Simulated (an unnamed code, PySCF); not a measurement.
Timings for C4H7AlO2: r²SCAN, CCSD(T) and more

C4H7AlO2 (SMILES CC1=[O+][AlH2-][O]C=C1) has 14 atoms, and is taken here as neutral and with spin multiplicity 1. A run at the CCSD(T)/def2-SVP level (137 basis functions) needed 24 s in the unnamed code, on 4 threads of an Arm Neoverse V1.

Neighbour distances include: Al–O 1.86 to 1.87 Å, C–O 1.27 to 1.28 Å, C–C 1.40 to 1.50 Å, Al–H 1.59 Å. Single points, run with the unnamed code. Hardware for each run: 4 threads of an Arm Neoverse V1.

Method   Basis                       Energy (hartree)  Correlation energy (hartree)  Wall time  Notes
MP2      def2-TZVPP (326 functions)  −548.58893        −1.18257                      8.1 s      11 frozen orbitals
CCSD(T)  def2-SVP (137 functions)    −548.00929        −1.03941                      24 s       11 frozen orbitals

No ratio is drawn from the two times, since the runs differ in settings.

Another geometry was used too. Neighbour distances include: Al–O 1.81 to 1.82 Å, C–O 1.27 Å, C–C 1.38 to 1.50 Å, Al–H 1.54 Å. NMR calculation with field gradients, computed with PySCF 2.14.0 (with in-house routines). Settings: pcSseg-1 (161 functions); density fitting; PBE0. Result: mean C shielding 54.6 ppm, mean H shielding 27.47 ppm, HOMO–LUMO gap 5.06 eV.

Neighbour distances include: Al–O 1.81 to 1.82 Å, C–O 1.27 Å, C–C 1.38 to 1.50 Å, Al–H 1.54 Å. Single point, computed with the unnamed code. Settings: def2-SVP (137 functions); no search from other starts. r²SCAN-D4 took 1.8 s on 4 threads of an Arm Neoverse V1. Result: energy −549.09272 hartree.

The CCSD(T)/def2-SVP run was launched with:
    dft run input.yaml --threads 4 --pin off --max-ram 7830MiB --events-out events.jsonl --progress --plain --runs-dir runs

Each time is the wall time of a single run on a shared host, where other jobs can slow it. The times of the unnamed code are those of a development build of December 2026. Unless noted, its times include a search for a lower state from other starts. The results hold for the settings shown, and need not be converged.
